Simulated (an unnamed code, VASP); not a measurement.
# LiSbSe2: results and run times by method

The system is a crystal of composition LiSbSe2. A run at the HSE06 level (4 atoms, 4×4×4 k mesh) finished in 63 s in the unnamed code, on 2 threads of an Intel Xeon 6975P-C (Granite Rapids).

Cell: 4 atoms, space group P4/mmm, edges of 4.059, 4.059 and 5.531 Å, angles of 90°, 22.79 Å³ per atom. Single points with forces and stress, run with the unnamed code. Settings: no spin polarisation. Each one ran with 2 threads of an Intel Xeon 6975P-C (Granite Rapids).

| Method | Basis | k mesh | Gap (eV) | Pressure (GPa) | Wall time | Notes |
| --- | --- | --- | --- | --- | --- | --- |
| PBE | PAW, 420 eV | 6×6×6 | none | 1.0 | 4.1 s | also bands on a path and fields on a grid |
| r²SCAN | PAW, 500 eV | 6×6×6 | none | 0.0 | 5.3 s | also bands on a path |
| HSE06 | PAW, 420 eV | 4×4×4 | none | −0.8 | 63 s | also bands on a path |
| PBE0 | PAW, 420 eV | 4×4×4 | none | −0.8 | 32 s | also fields on a grid |

No ratio to PBE is drawn for r²SCAN, HSE06 or PBE0, since the runs differ in settings.

The starting cell is the same as above. Relaxation of cell and atoms, computed with VASP 6.6.1. Settings: plane waves to 750 eV with PAW (Li_sv, Sb, Se); a 4×4×4 k mesh; no spin polarisation; HSE06. Result: relaxed volume 22.28 Å³/atom, no gap.

HSE06 includes a first relaxation with PBE.

Starting cell: 4 atoms, space group P4/mmm, edges of 4.083, 4.083 and 5.568 Å, angles of 90°, 23.21 Å³ per atom. Relaxations of cell and atoms, run with the unnamed code. Settings: a 6×6×4 k mesh; no spin polarisation. Hardware for each run: 2 threads of an Intel Xeon 6975P-C (Granite Rapids).

| Method | Basis | Relaxed volume (Å³/atom) | Gap (eV) | Wall time | Notes |
| --- | --- | --- | --- | --- | --- |
| LDA | PAW, 420 eV | 21.68 | none | 8.2 s | also fields on a grid |
| r²SCAN | PAW, 500 eV | 22.79 | none | 15 s |  |

The HSE06 (unnamed code) run was launched with `dft run input.yaml --threads 2 --pin off --max-ram 2211MiB --backend cpu --events-out ev --progress --plain --runs-dir out`.

Times are wall-clock times, each measured once on a host shared with other jobs, which makes it rough. The unnamed code was a development build of December 2026, and later builds may differ in speed. The results hold for the settings shown, and need not be converged.
